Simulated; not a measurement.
# What r²SCAN and CCSD(T) cost for C4H10BNS

C4H10BNS (SMILES CB(C)NC(C)=S) has 17 atoms, and is taken here as neutral and with spin multiplicity 1. A run at the CCSD(T)/def2-SVP level (152 basis functions) needed 38 s, on 4 threads of an Arm Neoverse V1. Every run below took under a minute.

Neighbour distances include: C–S 1.65 Å, C–N 1.38 Å, C–C 1.51 Å, B–N 1.44 Å. Single points, run with an electronic-structure code. Hardware for each run: 4 threads of an Arm Neoverse V1.

| Method | Basis | Energy (hartree) | Correlation energy (hartree) | Wall time | Notes |
| --- | --- | --- | --- | --- | --- |
| MP2 | def2-TZVPP (368 functions) | −635.28024 | −1.16554 | 11 s | 11 frozen orbitals |
| CCSD(T) | def2-SVP (152 functions) | −634.77102 | −1.05332 | 38 s | 11 frozen orbitals |

No ratio is drawn from the two times, since the runs differ in settings.

Another geometry was used too. Neighbour distances include: C–S 1.64 Å, C–N 1.36 Å, C–C 1.49 Å, B–N 1.42 Å. Single point, computed with an electronic-structure code. Settings: def2-SVP (152 functions); no search from other starts. r²SCAN-D4 took 2.3 s on 4 threads of an Arm Neoverse V1. Result: energy −635.82936 hartree.

The CCSD(T)/def2-SVP run was launched with `dft run input.yaml --threads 4 --pin off --max-ram 7830MiB --events-out events.jsonl --progress --plain --runs-dir runs`.

Times are wall-clock times, each measured once on a host shared with other jobs, which makes it rough. The program was a development build of December 2026, and later builds may differ in speed. Unless noted, its times include a search for a lower state from other starts. The results hold for the settings shown, and need not be converged.
